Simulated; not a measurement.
# SnSiNH3Cl: results and run times by method

SnSiNH3Cl (SMILES [SiH3][N]=[Sn][Cl]) has 7 atoms, and is taken here as neutral and with spin multiplicity 2. A run at the r²SCAN-D4/def2-SVP level (91 basis functions) needed 4.2 s, on 2 threads of an AMD EPYC 7R43 (Zen 3).

Neighbour distances: Sn–Cl 2.38 Å, Sn–N 2.03 Å, Si–N 1.69 Å, Si–H 1.47 Å. Single points, run with an electronic-structure code. Settings: unrestricted. Each run used 2 threads of an AMD EPYC 7R43 (Zen 3).

| Method | Basis | Energy (hartree) | Wall time | Notes |
| --- | --- | --- | --- | --- |
| r²SCAN-D4 | def2-SVP (91 functions) | −1020.27209 | 4.2 s | no search from other starts; core potential |
| HF | STO-3G (53 functions) | −6759.01894 | 4.5 s |  |

No ratio is drawn from the two times, since the runs differ in settings.

The r²SCAN-D4/def2-SVP run was launched with `dft run input.yaml --threads 2 --pin off --max-ram 4350MiB --events-out events.jsonl --progress --plain --runs-dir runs`.

Each time is the wall time of a single run on a shared host, where other jobs can slow it. The program was a development build of December 2026, and later builds may differ in speed. Unless noted, its times include a search for a lower state from other starts. The results hold for the settings shown, and need not be converged.
